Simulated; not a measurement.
# The cost of calculations on C6H14N4O2W

C6H14N4O2W has 27 atoms, and is taken here as neutral and with spin multiplicity 1. A run at the CCSD(T)/def2-SVP level (270 basis functions) needed 19 s, on one NVIDIA H100 GPU and 2 threads of an AMD EPYC 7R13 (Zen 3), building on an earlier run. Every run below took under a minute.

Neighbour distances include: W–O 1.74 Å, W–N 2.09 to 2.38 Å, W–C 2.67 Å, C–N 1.31 to 1.44 Å. Single points, run with an electronic-structure code. Settings: no search from other starts; core potential; started from an earlier run. Each run used one NVIDIA H100 GPU and 2 threads of an AMD EPYC 7R13 (Zen 3).

| Method | Basis | Energy (hartree) | Correlation energy (hartree) | HOMO–LUMO gap (eV) | Dipole (D) | Wall time | Notes |
| --- | --- | --- | --- | --- | --- | --- | --- |
| PBE-D4 | def2-TZVP (496 functions) | −673.38984 | – | 3.01 | – | 8.5 s | density fitting |
| r²SCAN-D4 | def2-TZVP (496 functions) | −673.74804 | – | 3.32 | – | 11 s | density fitting |
| LC-ωPBE | def2-TZVP (496 functions) | −673.63382 | – | 9.89 | – | 13 s | density fitting |
| PBE0-D4 | def2-TZVP (496 functions) | −673.33252 | – | 5.04 | 6.17 | 12 s | density fitting; also forces |
| ωB97M-V | def2-TZVP (496 functions) | −673.68616 | – | 9.31 | – | 11 s | density fitting |
| MP2 | def2-TZVP (496 functions) | −672.35446 | −2.76292 | – | – | 15 s | 12 frozen orbitals |
| RPA@PBE | def2-TZVP (496 functions) | −673.59462 | −4.18349 | – | – | 16 s | 12 frozen orbitals |
| CCSD(T) | def2-SVP (270 functions) | −671.29248 | −2.41334 | – | – | 19 s | 12 frozen orbitals |

No ratio to PBE-D4/def2-TZVP is drawn for the higher levels, because of different settings or a start from an earlier run.

The CCSD(T)/def2-SVP run was launched with `dft run in.yaml --threads 2 --pin off --events-out ev --progress --plain --max-ram 32768MiB --backend cuda --devices 0, --max-vram 18GiB`.

Each time is the wall time of a single run on a shared host, where other jobs can slow it. Other jobs may have used the GPU too. The times of the program are those of a development build of December 2026. The results hold for the settings shown, and need not be converged.
